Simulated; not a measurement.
How long does CCSD(T) take for CH5FMoN2O?

CH5FMoN2O (SMILES C[O][Mo](=[NH])(=[NH])[F]) has 11 atoms, and is taken here as neutral and with spin multiplicity 1. A run at the CCSD(T)/def2-TZVPP level (281 basis functions) took 14 min, on 4 threads of an Arm Neoverse V1.

Neighbour distances include: Mo–F 1.87 Å, Mo–O 1.86 Å, Mo–N 1.72 Å, C–O 1.40 Å. Single points, computed with an electronic-structure code. Settings: core potential. Hardware for each run: 4 threads of an Arm Neoverse V1.

Method     Basis                       Energy (hartree)  Correlation energy (hartree)  HOMO–LUMO gap (eV)  Dipole (D)  Wall time  Notes
LDA        def2-TZVPP (281 functions)  −391.62996        –                             4.11                –           2.0 s
revPBE-D4  def2-TZVPP (281 functions)  −394.15787        –                             4.16                –           3.3 s
B97M-V     def2-TZVPP (281 functions)  −394.08655        –                             4.59                –           16 s
r²SCAN-D4  def2-TZVPP (281 functions)  −394.04779        –                             4.50                3.11        8.0 s      also forces
HSE06-D4   def2-TZVPP (281 functions)  −393.77510        –                             5.50                –           5.5 s
PBE0-D4    def2-TZVPP (281 functions)  −393.79087        –                             6.28                –           4.9 s
ωB97X-V    def2-TZVPP (281 functions)  −393.98777        –                             10.74               –           13 s
B2PLYP     def2-TZVPP (281 functions)  −393.86011        –                             –                   –           11 s       5 frozen orbitals
MP2        def2-QZVPP (516 functions)  −393.53095        −1.83176                      –                   –           43 s       5 frozen orbitals
RPA@PBE    def2-TZVPP (281 functions)  −394.04434        −2.46330                      –                   –           11 s       5 frozen orbitals
CCSD(T)    def2-TZVPP (281 functions)  −393.40745        −1.72867                      –                   –           14 min     5 frozen orbitals

On like hardware and at like settings, B2PLYP/def2-TZVPP took about 5.2 times as long as LDA/def2-TZVPP, RPA@PBE/def2-TZVPP about 5.2 times and CCSD(T)/def2-TZVPP about 400 times. No ratio to LDA/def2-TZVPP is drawn for r²SCAN-D4/def2-TZVPP or MP2/def2-QZVPP, since the runs differ in settings.

The CCSD(T)/def2-TZVPP run was launched with:
    dft run in.yaml --threads 4 --pin off --events-out ev --progress --plain --max-ram 11315MiB

Times are wall-clock times, each measured once on a shared host, where other jobs can slow it. The program was a development build of December 2026, and later builds may differ in speed. Unless noted, its times include a search for a lower state from other starts. Results belong to these settings; their convergence is not shown here.
